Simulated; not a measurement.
# What PBE and PBE0 cost for CrFe

CrFe (SMILES [Cr+][Fe]) has 2 atoms, and is taken here with a charge of +1 and with spin multiplicity 2. A run at the PBE0-D4/def2-SVP level (62 basis functions) finished in 11 s, on 4 threads of an Intel Xeon Platinum 8259CL (Cascade Lake). Every run below took under five minutes.

Neighbour distances: Cr–Fe 2.62 Å. Single points, computed with an electronic-structure code. Settings: unrestricted. Each run used 4 threads of an Intel Xeon Platinum 8259CL (Cascade Lake).

| Method | Basis | Energy (hartree) | Wall time | Notes |
| --- | --- | --- | --- | --- |
| LDA | def2-TZVPP | −2303.17210 | 13 s |  |
| PBE-D4 | def2-TZVPP | −2307.43934 | 28 s |  |
| r²SCAN-D4 | def2-TZVPP | −2307.86392 | 73 s |  |
| B3LYP-D4 | def2-TZVPP | −2307.96099 | 23 s |  |
| PBE0-D4 | def2-SVP (62 functions) | −2307.16039 | 11 s |  |
| ωB97M-V | def2-TZVPP | −2307.75711 | 87 s |  |
| B2PLYP | def2-TZVPP | −2307.54944 | 2.0 min | 10 frozen orbitals |

No ratio to PBE-D4/def2-TZVPP is drawn for the higher levels, because of different settings or searches for a lower state. ⟨S²⟩ of the unrestricted determinant reaches 4.85, against 0.75 for a pure spin state.

The PBE0-D4/def2-SVP run was launched with `dft run input.yaml --threads 4 --pin off --max-ram 10240MiB --backend cpu --events-out ev --progress --plain --runs-dir out`.

Each time is the wall time of a single run on a host shared with other jobs, which makes it rough. The program was a development build of December 2026, and later builds may differ in speed. Unless noted, its times include a search for a lower state from other starts. Results belong to these settings; their convergence is not shown here.
